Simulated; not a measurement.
CH3BMgSi at 6 levels of theory: results, times and hardware

CH3BMgSi has 7 atoms, and is taken here as neutral and with spin multiplicity 1. A run at the CCSD(T)/def2-TZVPP level (178 basis functions) finished in 52 s, on 2 threads of an Arm Neoverse V2.

Neighbour distances include: Mg–Si 2.67 Å, Si–C 1.78 Å, B–Si 2.05 Å, Mg–B 2.33 Å. Single points, computed with an electronic-structure code. Settings: def2-TZVPP (178 functions). Each one ran with 2 threads of an Arm Neoverse V2.

Method     Energy (hartree)  Correlation energy (hartree)  HOMO–LUMO gap (eV)  Wall time  Notes
PBE-D4     −553.93536        –                             –                   2.4 s
r²SCAN-D4  −554.20173        –                             –                   4.8 s
B3LYP-D4   −554.35192        –                             –                   2.9 s
PBE0-D4    −553.98762        –                             4.68                3.1 s
ωB97M-V    −554.23245        –                             –                   10 s
CCSD(T)    −553.42873        −0.63689                      –                   52 s       8 frozen orbitals

With matching settings and hardware, r²SCAN-D4 took about 2.0 times as long as PBE-D4, ωB97M-V about 4.2 times and CCSD(T) about 22 times.

The CCSD(T) run was launched with:
    dft run in.yaml --threads 2 --pin off --events-out ev --progress --plain --max-ram 4352MiB

Times are wall-clock times, each measured once on a host shared with other jobs, which makes it rough. The program was a development build of December 2026, and later builds may differ in speed. Unless noted, its times include a search for a lower state from other starts. Results belong to these settings; their convergence is not shown here.
